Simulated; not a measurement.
How long does CCSDT(Q) take for HfNCl?

HfNCl has 3 atoms, and is taken here as neutral and with spin multiplicity 3, which need not be its ground state. A run at the CCSDT(Q)/def2-SVP level (64 basis functions) took 21 s, on one NVIDIA H100 GPU and 2 threads of an AMD EPYC 7R13 (Zen 3). Every run below took under five minutes.

Neighbour distances: Hf–Cl 2.36 Å, Hf–N 2.03 Å. Single points, run with an electronic-structure code. Settings: def2-SVP (64 functions); core potential.

Method    Energy (hartree)  Correlation energy (hartree)  Wall time  Hardware                                            Notes
PBE       −562.45195        –                             20 s       1 thread, AMD EPYC 7R13 (Zen 3)                     unrestricted
r²SCAN    −562.63795        –                             52 s       1 thread, AMD EPYC 7R13 (Zen 3)                     unrestricted
HF        −561.18663        –                             11 s       1 thread, AMD EPYC 7R13 (Zen 3)                     unrestricted
B3LYP     −562.70770        –                             5.5 s      1 thread, AMD EPYC 7R13 (Zen 3)                     unrestricted
PBE0      −562.44412        –                             5.5 s      1 thread, AMD EPYC 7R13 (Zen 3)                     unrestricted
ωB97M-V   −562.55094        –                             27 s       1 thread, AMD EPYC 7R13 (Zen 3)                     unrestricted
B2PLYP    −562.30915        –                             9.0 s      1 thread, AMD EPYC 7R13 (Zen 3)                     10 frozen orbitals; unrestricted
RPA@PBE   −561.70154        −0.59642                      22 s       1 thread, AMD EPYC 7R13 (Zen 3)                     10 frozen orbitals; unrestricted
CCSD(T)   −561.54558        −0.39932                      64 s       1 thread, AMD EPYC 7R13 (Zen 3)                     10 frozen orbitals; restricted open-shell
CCSDT(Q)  −561.54793        −0.40167                      21 s       1 × NVIDIA H100 + 2 threads, AMD EPYC 7R13 (Zen 3)  10 frozen orbitals; restricted open-shell

No ratio to PBE is drawn for the higher levels, because of different hardware or settings or searches for a lower state. ⟨S²⟩ of the unrestricted determinant reaches 2.84, against 2.00 for a pure spin state. CCSDT(Q) lies 2.35 millihartree below CCSD(T).

The CCSDT(Q) run was launched with:
    dft run in.yaml --threads 2 --pin off --events-out ev --progress --plain --max-ram 16896MiB --backend cuda --devices 0, --max-vram 18GiB

Each time is the wall time of a single run on a host shared with other jobs, which makes it rough. Other jobs may have used the GPU too. The times of the program are those of a development build of December 2026. Unless noted, its times include a search for a lower state from other starts. Results belong to these settings; their convergence is not shown here.
